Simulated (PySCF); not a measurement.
# C7H8OS: results and run times by method

C7H8OS (SMILES CC(=S)C1CC=CC1=O) has 17 atoms, and is taken here as neutral and with spin multiplicity 1. An NMR calculation at the PBE0/pcSseg-1 level (200 basis functions) finished in 63 s in PySCF, on 1 thread of an Arm Neoverse V1. Every run below took under five minutes.

Neighbour distances: C–S 1.63 Å, C–O 1.20 Å, C–C 1.33 to 1.55 Å, C–H 1.08 to 1.09 Å. NMR calculations with field gradients and a triplet excitation, computed with PySCF 2.14.0 (with in-house routines). Settings: density fitting. Each run used 1 thread of an Arm Neoverse V1.
- PW91 (6-31++G**, 214 functions): 60 s; mean C shielding 70.6 ppm, mean H shielding 27.22 ppm, HOMO–LUMO gap 2.17 eV
- PBE0 (pcSseg-1, 200 functions): 63 s; mean C shielding 53.3 ppm, mean H shielding 27.25 ppm, HOMO–LUMO gap 4.32 eV

No cost ratio is given, since the runs differ in settings.

Each time is the wall time of a single run on a host shared with other jobs, which makes it rough. Results belong to these settings; their convergence is not shown here.
